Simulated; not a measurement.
BSiHCl2F: results and run times by method

BSiHCl2F has 6 atoms, and is taken here with a charge of +1 and with spin multiplicity 1. A run at the r²SCAN-D4/def2-SVP level (87 basis functions) took 5.7 s, on 1 thread of an AMD EPYC (Zen 3).

Neighbour distances: Si–Cl 1.95 to 2.57 Å, B–Cl 1.72 Å, B–F 1.30 Å, B–H 1.17 Å. Single points, run with an electronic-structure code. Each one ran with 1 thread of an AMD EPYC (Zen 3).

Method     Basis                    Energy (hartree)  HOMO–LUMO gap (eV)  Wall time  Notes
r²SCAN-D4  def2-SVP (87 functions)  −1334.36914       3.84                5.7 s      no search from other starts
HF         STO-3G (38 functions)    −1317.67091       –                   1.0 s

No cost ratio is given, since the runs differ in settings.

The r²SCAN-D4/def2-SVP run was launched with:
    dft run input.yaml --threads 1 --pin off --max-ram 2610MiB --events-out events.jsonl --progress --plain --runs-dir runs

Times are wall-clock times, each measured once on a shared host, where other jobs can slow it. The times of the program are those of a development build of December 2026. Unless noted, its times include a search for a lower state from other starts. The results hold for the settings shown, and need not be converged.
